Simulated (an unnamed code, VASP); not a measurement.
# Rb3ScI6: PBEsol and r²SCAN

The system is a crystal of composition Rb3ScI6. A relaxation of cell and atoms at the r²SCAN+rVV10 level (10 atoms, 4×4×4 k mesh) took 51 s in the unnamed code, on 4 threads of an Arm Neoverse V2.

Starting cell: 10 atoms, space group Fm-3m, edges of 8.787 Å, angles of 60°, 47.97 Å³ per atom. Relaxation of cell and atoms, run with the unnamed code. Settings: plane waves to 500 eV with PAW; a 4×4×4 k mesh; no spin polarisation. r²SCAN+rVV10 took 51 s on 4 threads of an Arm Neoverse V2. Result: relaxed volume 48.12 Å³/atom, gap 2.76 eV.

The cell is the same as at the start above. Single point with forces and stress, run with VASP 6.6.1. Settings: plane waves to 500 eV with PAW (I, Rb_sv, Sc_sv); a 4×4×4 k mesh; no spin polarisation; PBEsol. Result: gap 2.40 eV, pressure 0.0 GPa, largest force 0.009 eV/Å.

The r²SCAN+rVV10 run was launched with `dft run input.yaml --threads 4 --pin off --max-ram 4608MiB --backend cpu --events-out ev --progress --plain --runs-dir out`.

Times are wall-clock times, each measured once on a shared host, where other jobs can slow it. The unnamed code was a development build of December 2026, and later builds may differ in speed. Gaps are read on the k mesh, which can miss the band edges. The results hold for the settings shown, and need not be converged.
